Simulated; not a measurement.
C12H24Br3O3V: results and run times by method

C12H24Br3O3V has 43 atoms, and is taken here with a charge of +1 and with spin multiplicity 2. A run at the PBE0-D4/def2-TZVP level (798 basis functions) finished in 17 s, on one NVIDIA H100 GPU and 4 threads of an AMD EPYC 7R13 (Zen 3). Every run below took under a minute.

Neighbour distances include: V–Br 2.44 to 2.45 Å, V–O 2.21 to 2.22 Å, C–O 1.46 to 1.47 Å, C–C 1.52 to 1.53 Å. Single points, computed with an electronic-structure code. Settings: def2-TZVP (798 functions); unrestricted; no search from other starts; density fitting. Each run used one NVIDIA H100 GPU and 4 threads of an AMD EPYC 7R13 (Zen 3).

Method     Energy (hartree)  Wall time  Notes
PBE-D4     −9361.86266       9.5 s      started from an earlier run
r²SCAN-D4  −9363.63203       11 s       started from an earlier run
PBE0-D4    −9362.17853       17 s

No ratio to PBE-D4 is drawn for r²SCAN-D4 or PBE0-D4, because of different settings or a start from an earlier run.

The PBE0-D4 run was launched with:
    dft run in.yaml --threads 4 --pin off --events-out ev --progress --plain --max-ram 46080MiB --backend cuda --devices 0, --max-vram 37GiB

Each time is the wall time of a single run on a shared host, where other jobs can slow it. Other jobs may have used the GPU too. The program was a development build of December 2026, and later builds may differ in speed. The results hold for the settings shown, and need not be converged.
